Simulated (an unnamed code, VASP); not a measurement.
# What r²SCAN cost for Tl2PbCl4

The system is a periodic cell of composition Tl2PbCl4. A relaxation of cell and atoms at the r²SCAN+rVV10 level (7 atoms, 4×4×6 k mesh) finished in 59 s in the unnamed code, on 4 threads of an Arm Neoverse V1.

Starting cell: 7 atoms, edges of 7.609, 7.609 and 3.676 Å, angles of 90°, 30.40 Å³ per atom. Relaxation of cell and atoms, computed with the unnamed code. Settings: plane waves to 500 eV with PAW; a 4×4×6 k mesh; no spin polarisation. r²SCAN+rVV10 took 59 s on 4 threads of an Arm Neoverse V1. Result: relaxed volume 30.80 Å³/atom, gap 2.68 eV.

The cell is the same as at the start above. Single point with forces and stress, run with VASP 6.6.1. Settings: plane waves to 520 eV with PAW (Cl, Pb_d, Tl_d); a 4×4×4 k mesh; no spin polarisation; PBEsol with 1 MPI rank on an AMD EPYC 7R13 (Zen 3). Result: gap 2.16 eV, pressure 0.0 GPa.

The r²SCAN+rVV10 run was launched with `dft run input.yaml --threads 4 --pin off --max-ram 4608MiB --backend cpu --events-out ev --progress --plain --runs-dir out`.

Each time is the wall time of a single run on a shared host, where other jobs can slow it. The unnamed code was a development build of December 2026, and later builds may differ in speed. Gaps are read on the k mesh, which can miss the band edges. Results belong to these settings; their convergence is not shown here.
